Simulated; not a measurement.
# C2H4O2S at 11 levels of theory: results, times and hardware

C2H4O2S (SMILES O=S1(=O)CC1) has 9 atoms, and is taken here as neutral and with spin multiplicity 1. A run at the CCSD(T)/def2-QZVPP level (418 basis functions) took 20 s, on one NVIDIA H100 GPU and 2 threads of an AMD EPYC 7R13 (Zen 3). Every run below took under five minutes.

Neighbour distances: S–O 1.43 Å, C–S 1.73 Å, C–C 1.58 Å, C–H 1.08 Å. Single points, computed with an electronic-structure code.

| Method | Basis | Energy (hartree) | Correlation energy (hartree) | HOMO–LUMO gap (eV) | Dipole (D) | Wall time | Hardware | Notes |
| --- | --- | --- | --- | --- | --- | --- | --- | --- |
| LDA | def2-TZVPP (222 functions) | −624.15188 | – | 6.12 | – | 1.3 s | 2 threads, AMD EPYC 7R13 (Zen 3) |  |
| BLYP-D4 | def2-TZVPP (222 functions) | −627.25142 | – | 6.16 | – | 1.9 s | 2 threads, AMD EPYC 7R13 (Zen 3) |  |
| B97M-V | def2-TZVPP (222 functions) | −627.15759 | – | 7.00 | – | 7.0 s | 2 threads, AMD EPYC 7R13 (Zen 3) |  |
| r²SCAN-D4 | def2-TZVPP (222 functions) | −627.16211 | – | 6.81 | 4.34 | 4.4 s | 2 threads, AMD EPYC 7R13 (Zen 3) | also forces |
| HSE06-D4 | def2-TZVPP (222 functions) | −626.89736 | – | 7.92 | – | 3.1 s | 2 threads, AMD EPYC 7R13 (Zen 3) |  |
| PBE0-D4 | def2-TZVPP (222 functions) | −626.91608 | – | 8.71 | – | 2.9 s | 2 threads, AMD EPYC 7R13 (Zen 3) |  |
| ωB97X-V | def2-TZVPP (222 functions) | −627.16314 | – | 13.28 | – | 7.0 s | 2 threads, AMD EPYC 7R13 (Zen 3) |  |
| B2PLYP | def2-TZVPP (222 functions) | −627.00212 | – | – | – | 5.0 s | 2 threads, AMD EPYC 7R13 (Zen 3) | 9 frozen orbitals |
| RPA@PBE | def2-TZVPP (222 functions) | −626.81737 | −1.55170 | – | – | 6.0 s | 2 threads, AMD EPYC 7R13 (Zen 3) | 9 frozen orbitals |
| CCSD(T) | def2-TZVPP (222 functions) | −626.39242 | −1.05649 | – | – | 3.5 s | 1 × NVIDIA H100 + 2 threads, AMD EPYC 7R13 (Zen 3) | 9 frozen orbitals |
| CCSD(T) | def2-QZVPP (418 functions) | −626.48939 | −1.12899 | – | – | 20 s | 1 × NVIDIA H100 + 2 threads, AMD EPYC 7R13 (Zen 3) | 9 frozen orbitals |

At the same numerical settings on the same kind of machine, B97M-V/def2-TZVPP took about 5.6 times as long as LDA/def2-TZVPP, PBE0-D4/def2-TZVPP about 2.3 times and B2PLYP/def2-TZVPP about 4.0 times. No ratio to LDA/def2-TZVPP is drawn for some of the others, because of different hardware or settings or possibly different loads on the hosts.

Neighbour distances at the start: S–O 1.48 Å, C–S 1.79 Å, C–C 1.57 Å, C–H 1.10 Å. Geometry optimisations, computed with an electronic-structure code.

| Method | Basis | Energy (hartree) | Dipole (D) | Wall time | Hardware |
| --- | --- | --- | --- | --- | --- |
| PBE-D4 | def2-SVP (94 functions) | −626.42431 | 4.11 | 3.1 s | 4 threads, Intel Xeon Platinum 8259CL (Cascade Lake) |
| r²SCAN-D4 | def2-TZVPP (222 functions) | −627.16231 | 4.37 | 82 s | 4 threads, Intel Xeon at 2.5 GHz (Skylake/Cascade Lake) |
| PBE0-D4 | def2-TZVPP (222 functions) | −626.91608 | 4.44 | 44 s | 4 threads, Intel Xeon at 2.5 GHz (Skylake/Cascade Lake) |

No ratio to PBE-D4/def2-SVP is drawn for r²SCAN-D4/def2-TZVPP or PBE0-D4/def2-TZVPP, since the runs differ in hardware and settings.

The CCSD(T)/def2-QZVPP run was launched with `dft run in.yaml --threads 2 --pin off --events-out ev --progress --plain --max-ram 22528MiB --backend cuda --devices 0, --max-vram 18GiB`.

Times are wall-clock times, each measured once on a host shared with other jobs, which makes it rough. Other jobs may have used the GPU too. The times of the program are those of a development build of December 2026. Unless noted, its times include a search for a lower state from other starts. The results hold for the settings shown, and need not be converged.
